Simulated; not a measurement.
Timings for C3H13GeNSi: PBE, CCSD(T) and more

C3H13GeNSi has 19 atoms, and is taken here as neutral and with spin multiplicity 1. A run at the CCSD(T)/def2-TZVPP level finished in 6.1 min, on 8 threads of an Intel Xeon 6975P-C (Granite Rapids).

Neighbour distances include: Ge–N 1.85 Å, Ge–C 1.95 Å, Si–N 1.73 Å, Si–H 1.50 Å. Single points, computed with an electronic-structure code. Settings: def2-TZVPP. Hardware for each run: 8 threads of an Intel Xeon 6975P-C (Granite Rapids).

Method     Energy (hartree)  Dipole (D)  Wall time  Notes
LDA        −2537.57123       1.63        1.4 s      also forces
PBE-D4     −2542.82356       1.64        1.8 s      also forces
B97M-V     −2543.06299       1.79        5.7 s      also forces
r²SCAN-D4  −2543.39008       1.66        3.0 s      also forces
B3LYP-D4   −2543.63635       1.60        4.2 s      also forces
PBE0-D4    −2542.94046       1.62        4.2 s      also forces
ωB97M-V    −2543.28473       1.62        7.9 s      also forces
B2PLYP     −2542.87633       –           5.0 s
MP2        −2541.20869       –           4.0 s
CCSD(T)    −2541.32024       –           6.1 min

At the same numerical settings on the same kind of machine, r²SCAN-D4 took about 1.6 times as long as PBE-D4, and ωB97M-V about 4.4 times. No ratio to PBE-D4 is drawn for B2PLYP, MP2 or CCSD(T), since the runs differ in settings.

The CCSD(T) run was launched with:
    dft run input.yaml --threads 8 --pin off --max-ram 18432MiB --backend cpu --events-out ev --progress --plain --runs-dir out

Each time is the wall time of a single run on a host shared with other jobs, which makes it rough. The program was a development build of December 2026, and later builds may differ in speed. Unless noted, its times include a search for a lower state from other starts. The results hold for the settings shown, and need not be converged.
